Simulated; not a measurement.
# Timings for Si5PH12: PBE, CCSD(T) and more

Si5PH12 has 18 atoms, and is taken here with a charge of +1 and with spin multiplicity 1. A run at the CCSD(T)/def2-SVP level (168 basis functions) needed 25 s, on 4 threads of an Arm Neoverse V2, building on an earlier run. Every run below took under a minute.

Neighbour distances: Si–P 2.31 Å, Si–Si 2.35 Å, P–H 1.42 Å, Si–H 1.49 Å. Single points, computed with an electronic-structure code. Settings: no search from other starts. Each one ran with 4 threads of an Arm Neoverse V2.

| Method | Basis | Energy (hartree) | Correlation energy (hartree) | HOMO–LUMO gap (eV) | Wall time | Notes |
| --- | --- | --- | --- | --- | --- | --- |
| BLYP-D4 | def2-TZVP (294 functions) | −1795.85590 | – | 4.71 | 4.5 s | started from an earlier run |
| PBE-D4 | def2-TZVP (294 functions) | −1794.95794 | – | 4.69 | 4.5 s | started from an earlier run |
| r²SCAN-D4 | def2-TZVP (294 functions) | −1795.70483 | – | 5.10 | 9.5 s | started from an earlier run |
| HF | STO-3G (66 functions) | −1771.89387 | – | 15.45 | 0.30 s |  |
| HSE06-D4 | def2-TZVP (294 functions) | −1795.09779 | – | 5.76 | 8.5 s | started from an earlier run |
| PBE0-D4 | def2-TZVP (294 functions) | −1795.13986 | – | 6.51 | 14 s | started from an earlier run; also forces |
| ωB97M-V | def2-TZVP (294 functions) | −1795.68984 | – | 10.20 | 24 s | started from an earlier run |
| MP2 | def2-TZVP (294 functions) | −1792.95861 | −0.71559 | – | 7.0 s | 30 frozen orbitals; started from an earlier run |
| RPA@PBE | def2-TZVP (294 functions) | −1793.56346 | −1.42311 | – | 11 s | 30 frozen orbitals; started from an earlier run |
| CCSD(T) | def2-SVP (168 functions) | −1792.35856 | −0.74577 | – | 25 s | 30 frozen orbitals; started from an earlier run |

No ratio to PBE-D4/def2-TZVP is drawn for the higher levels, because of different settings or a start from an earlier run.

The CCSD(T)/def2-SVP run was launched with `dft run in.yaml --threads 4 --pin off --events-out ev --progress --plain --max-ram 4787MiB`.

Times are wall-clock times, each measured once on a shared host, where other jobs can slow it. The times of the program are those of a development build of December 2026. The results hold for the settings shown, and need not be converged.
